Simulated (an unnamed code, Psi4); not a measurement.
# NF3 at 21 levels of theory: results, times and hardware

NF3 has 4 atoms, and is taken here as neutral and with spin multiplicity 1. A run at the CCSDT(Q)/cc-pVTZ level (120 basis functions) took 75 s in the unnamed code, on one NVIDIA H100 GPU and 5 threads of an AMD EPYC 7R13 (Zen 3).

Neighbour distances: N–F 1.38 Å. Single points, run with the unnamed code.

| Method | Basis | Energy (hartree) | Correlation energy (hartree) | HOMO–LUMO gap (eV) | Wall time | Hardware | Notes |
| --- | --- | --- | --- | --- | --- | --- | --- |
| PBE | cc-pVQZ (220 functions) | −353.94184 | – | 7.32 | 1.8 s | 1 × NVIDIA H100 + 5 threads, AMD EPYC 7R13 (Zen 3) |  |
| r²SCAN | cc-pVQZ (220 functions) | −354.11486 | – | – | 13 s | 1 × NVIDIA H100 + 5 threads, AMD EPYC 7R13 (Zen 3) |  |
| HF | cc-pVQZ (220 functions) | −352.70137 | – | – | 4.3 s | 1 thread, AMD EPYC 7R13 (Zen 3) | unrestricted |
| B3LYP | cc-pVQZ (220 functions) | −354.25559 | – | – | 5.0 s | 1 × NVIDIA H100 + 5 threads, AMD EPYC 7R13 (Zen 3) |  |
| PBE0 | cc-pVQZ (220 functions) | −353.91458 | – | 10.74 | 16 s | 1 × NVIDIA H100 + 5 threads, AMD EPYC 7R13 (Zen 3) |  |
| ωB97M-V | cc-pVQZ (220 functions) | −354.17385 | – | 15.76 | 7.5 s | 1 × NVIDIA H100 + 5 threads, AMD EPYC 7R13 (Zen 3) |  |
| B2PLYP | cc-pVQZ (220 functions) | −354.08347 | – | – | 5.0 s | 1 × NVIDIA H100 + 5 threads, AMD EPYC 7R13 (Zen 3) | 4 frozen orbitals |
| RPA@PBE | cc-pVQZ (220 functions) | −354.23826 | −1.60539 | – | 4.7 s | 1 × NVIDIA H100 + 5 threads, AMD EPYC 7R13 (Zen 3) | 4 frozen orbitals |
| CCSD(T) | cc-pVQZ (220 functions) | −353.79278 | −1.09140 | – | 7.0 s | 1 × NVIDIA H100 + 5 threads, AMD EPYC 7R13 (Zen 3) | 4 frozen orbitals |
| BCCD(T) | cc-pVQZ (220 functions) | −353.79341 | −1.09203 | – | 2.8 s | 1 × NVIDIA H100 + 5 threads, AMD EPYC 7R13 (Zen 3) | 4 frozen orbitals |
| CCSDT(Q) | cc-pVTZ (120 functions) | −353.68239 | −1.01028 | – | 75 s | 1 × NVIDIA H100 + 5 threads, AMD EPYC 7R13 (Zen 3) | 4 frozen orbitals |
| CCSDTQ | 6-31G (36 functions) | −352.93396 | −0.51649 | – | 38 s | 1 × NVIDIA H100 + 5 threads, AMD EPYC 7R13 (Zen 3) | 4 frozen orbitals |
| full CI | STO-3G (20 functions) | −347.90585 | – | – | 0.64 s | 1 thread, AMD EPYC 7R13 (Zen 3) | 4 frozen orbitals |

No ratio to PBE/cc-pVQZ is drawn for the higher levels, because of different hardware or settings or a GPU on a shared host.

Neighbour distances at the start: N–F 1.37 Å. Geometry optimisations, computed with the unnamed code. Each run used 4 threads of an Intel Xeon 6975P-C (Granite Rapids).

| Method | Basis | Energy (hartree) | Correlation energy (hartree) | Dipole (D) | Wall time | Notes |
| --- | --- | --- | --- | --- | --- | --- |
| LDA | def2-SVP (56 functions) | −351.49190 | – | 0.06 | 0.71 s |  |
| r²SCAN | aug-cc-pVTZ (184 functions) | −354.09308 | – | 0.23 | 4.9 s |  |
| B3LYP | aug-cc-pVTZ (184 functions) | −354.23217 | – | 0.24 | 4.9 s |  |
| B2PLYP | aug-cc-pVTZ (184 functions) | −354.04416 | – | – | 20 s | 4 frozen orbitals |
| MP2 | aug-cc-pVTZ (184 functions) | −353.67495 | −0.99238 | – | 11 s | 4 frozen orbitals |
| CCSD(T) | aug-cc-pVTZ (184 functions) | −353.71438 | −1.03315 | – | 6.2 min | 4 frozen orbitals; no search from other starts |

No ratio to LDA/def2-SVP is drawn for the higher levels, since the runs differ in settings.

Another geometry was used too. Neighbour distances: N–F 1.36 Å. Single points, run with Psi4 1.11. Settings: cc-pVTZ (120 functions).

| Method | Energy (hartree) | Correlation energy (hartree) | HOMO–LUMO gap (eV) | Dipole (D) | Hardware | Notes |
| --- | --- | --- | --- | --- | --- | --- |
| BLYP | −354.20986 | – | 7.65 | 0.05 | 1 thread, Intel Xeon 6975P-C (Granite Rapids) | also forces |
| M06-L | −354.15799 | – | 8.51 | 0.12 | 1 thread, Intel Xeon 6975P-C (Granite Rapids) | also forces |
| HF | −352.67833 | – | 21.75 | 0.35 | 1 thread, Intel Xeon 6975P-C (Granite Rapids) |  |
| PBE0 | −353.88334 | – | 11.12 | 0.12 | 1 thread, Intel Xeon 6975P-C (Granite Rapids) | also forces |
| B2PLYP | −354.02687 | – | – | – | 1 thread, Intel Xeon 6975P-C (Granite Rapids) | 4 frozen orbitals; density fitting for correlation |
| MP2 | −353.64304 | −0.96471 | – | – | 1 thread, Intel Xeon 6975P-C (Granite Rapids) | 4 frozen orbitals |
| MP3 | −353.63530 | −0.95697 | – | – | 1 thread, Intel Xeon 6975P-C (Granite Rapids) | 4 frozen orbitals |
| CCSD | −353.64475 | −0.96642 | – | – | 1 thread, Intel Xeon at 2.8 GHz (Skylake/Cascade Lake) | 4 frozen orbitals |

MP2 gives 100 % of the correlation energy of CCSD.

Neighbour distances: N–F 1.36 Å. The geometry need not be a minimum. Single points, computed with the unnamed code. Settings: cc-pVDZ (56 functions).

| Method | Energy (hartree) | HOMO–LUMO gap (eV) | Wall time | Hardware | Notes |
| --- | --- | --- | --- | --- | --- |
| PBE | −353.77931 | 7.62 | 0.51 s | 1 thread, AMD EPYC 7R13 (Zen 3) |  |
| MRCISD+Q(2,2) | −353.30182 | – | 3.1 s | 1 × NVIDIA H100 + 2 threads, AMD EPYC 7R13 (Zen 3) | frozen core |
| SC-NEVPT2(2,2) | −353.28578 | – | 0.90 s | 1 thread, AMD EPYC 7R13 (Zen 3) | frozen core |

No ratio to PBE is drawn for MRCISD+Q(2,2) or SC-NEVPT2(2,2), because of different hardware or a very short run.

The CCSDT(Q)/cc-pVTZ run was launched with `dft run in.yaml --threads 5 --pin off --events-out ev --progress --plain --max-ram 130560MiB --backend cuda --devices 0, --max-vram 75GiB`.

Times are wall-clock times, each measured once on a host shared with other jobs, which makes it rough. Other jobs may have used the GPU too. The times of the unnamed code are those of a development build of December 2026. Unless noted, its times include a search for a lower state from other starts. Results belong to these settings; their convergence is not shown here.
